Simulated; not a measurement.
# How long does PBE0 take for NbS4?

NbS4 has 5 atoms, and is taken here with a charge of −1 and with spin multiplicity 1. A run at the PBE0-D4/def2-TZVPD level (224 basis functions) needed 6.0 s, on 4 threads of an Arm Neoverse V2.

Neighbour distances: Nb–S 2.14 to 2.59 Å, S–S 2.12 Å. Single points, run with an electronic-structure code. Settings: no search from other starts. Each run used 4 threads of an Arm Neoverse V2.

| Method | Basis | Energy (hartree) | HOMO–LUMO gap (eV) | Wall time | Notes |
| --- | --- | --- | --- | --- | --- |
| PBE-D4 | def2-TZVPD (224 functions) | −1649.35227 | 0.44 | 3.3 s | core potential; started from an earlier run |
| r²SCAN-D4 | def2-TZVPD (224 functions) | −1649.90796 | 0.70 | 9.0 s | core potential; started from an earlier run |
| PBE0-D4 | def2-TZVPD (224 functions) | −1649.41570 | 2.02 | 6.0 s | core potential |
| PBE-QIDH | STO-3G (63 functions) | −5291.40596 | – | 1.4 s | 34 frozen orbitals |

No ratio to PBE-D4/def2-TZVPD is drawn for r²SCAN-D4/def2-TZVPD, PBE0-D4/def2-TZVPD or PBE-QIDH/STO-3G, because of different settings or a start from an earlier run. The highest filled level lies above zero in at least one run, where the extra charge is then held only by the finite basis.

The PBE0-D4/def2-TZVPD run was launched with `dft run in.yaml --threads 4 --pin off --events-out ev --progress --plain --max-ram 4787MiB`.

Each time is the wall time of a single run on a host shared with other jobs, which makes it rough. The times of the program are those of a development build of December 2026. Results belong to these settings; their convergence is not shown here.
